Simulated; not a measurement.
# Timings for TiGa2O5: PBE and r²SCAN

The system is a crystal of composition TiGa2O5. A run at the r²SCAN level (16 atoms, 7×7×3 k mesh) took 70 s, on 1 thread of an Intel Xeon Platinum 8375C (Ice Lake). Every run below took under five minutes.

Cell: 16 atoms, space group Cmcm, edges of 5.294, 5.294 and 10.089 Å, angles of 90°, 90° and 139.5°, 11.47 Å³ per atom. Single points with forces, stress, populations and field gradients, computed with an electronic-structure code. Settings: a 7×7×3 k mesh; no spin polarisation. Hardware for each run: 1 thread of an Intel Xeon Platinum 8375C (Ice Lake).

| Method | Basis | Gap (eV) | Pressure (GPa) | Largest force (eV/Å) | Wall time |
| --- | --- | --- | --- | --- | --- |
| PBE | PAW, 420 eV | 2.81 | −0.1 | 0.153 | 35 s |
| r²SCAN | PAW, 500 eV | 3.26 | −6.8 | 0.211 | 70 s |

No cost ratio is given, since the runs differ in settings.

The r²SCAN run was launched with `dft run input.yaml --threads 1 --pin off --max-ram 2560MiB --backend cpu --events-out ev --progress --plain --runs-dir out`.

Each time is the wall time of a single run on a shared host, where other jobs can slow it. The times of the program are those of a development build of December 2026. Gaps are read on the k mesh, which can miss the band edges. Results belong to these settings; their convergence is not shown here.
